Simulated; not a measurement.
# How long does r²SCAN take for IrBi?

The system is a crystal of composition IrBi. A run at the r²SCAN level (2 atoms, 10×10×10 k mesh) finished in 3.7 s, on 2 threads of an Arm Neoverse V2.

Cell: 2 atoms, space group Fm-3m, edges of 3.978 Å, angles of 60°, 22.26 Å³ per atom. Single points with forces, stress and populations, computed with an electronic-structure code. Settings: a 10×10×10 k mesh; no spin polarisation. Hardware for each run: 2 threads of an Arm Neoverse V2.
- LDA (plane waves to 420 eV with PAW): 1.4 s; no gap, pressure −8.0 GPa
- PBEsol (plane waves to 420 eV with PAW): 1.5 s; no gap, pressure −5.4 GPa
- r²SCAN (plane waves to 500 eV with PAW; also fields on a grid): 3.7 s; no gap, pressure −3.6 GPa

No ratio to LDA is drawn for r²SCAN, since the runs differ in settings.

The r²SCAN run was launched with `dft run input.yaml --threads 2 --pin off --max-ram 2662MiB --backend cpu --events-out ev --progress --plain --runs-dir out`.

Times are wall-clock times, each measured once on a host shared with other jobs, which makes it rough. The program was a development build of December 2026, and later builds may differ in speed. Results belong to these settings; their convergence is not shown here.
